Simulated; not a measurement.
# Timings for Ba8Zr8O24F: PBEsol and HSE06

The system is a supercell of composition Ba8Zr8O24F. A run at the HSE06 level (41 atoms, 1×1×1 shifted k mesh) took 16 s, on one NVIDIA GB200 GPU and 8 threads of an Arm Neoverse V2. Every run below took under a minute.

Cell: 41 atoms, edges of 8.362 Å, angles of 90°, 14.26 Å³ per atom. Single point with forces, populations and analysis of states, run with an electronic-structure code. Settings: plane waves to 420 eV with PAW; a 1×1×1 shifted k mesh; spin-polarised; symmetry off. HSE06 took 16 s on one NVIDIA GB200 GPU and 8 threads of an Arm Neoverse V2. Result: gap 1.21 eV, largest force 0.326 eV/Å, net moment 1.00 μB.

At one k point in this cell, the results of HSE06 may be off.

Starting cell: 41 atoms, edges of 8.362 Å, angles of 90°, 14.26 Å³ per atom. Its atoms' positions may differ from those above. Relaxation of the atoms, computed with an electronic-structure code. Further output: populations. Settings: plane waves to 420 eV with PAW; a 1×1×1 shifted k mesh; spin-polarised; symmetry off. PBEsol took 13 s on one NVIDIA GB200 GPU and 8 threads of an Arm Neoverse V2. Result: gap 0.48 eV, net moment 1.00 μB.

The HSE06 run was launched with `dft run in.yaml --threads 8 --pin off --max-ram 118750MiB --runs-dir r --events-out ev --progress --plain --backend cuda --devices 0, --max-vram 170GiB`.

Each time is the wall time of a single run on a shared host, where other jobs can slow it. Other jobs may have used the GPU too. The times of the program are those of a development build of December 2026. With spin, its times can include a search for a lower state. Gaps lie between the cell's highest filled and lowest empty level on the k mesh. The 1×1×1 mesh is coarse, and a denser one would cost more. The results hold for the settings shown, and need not be converged.
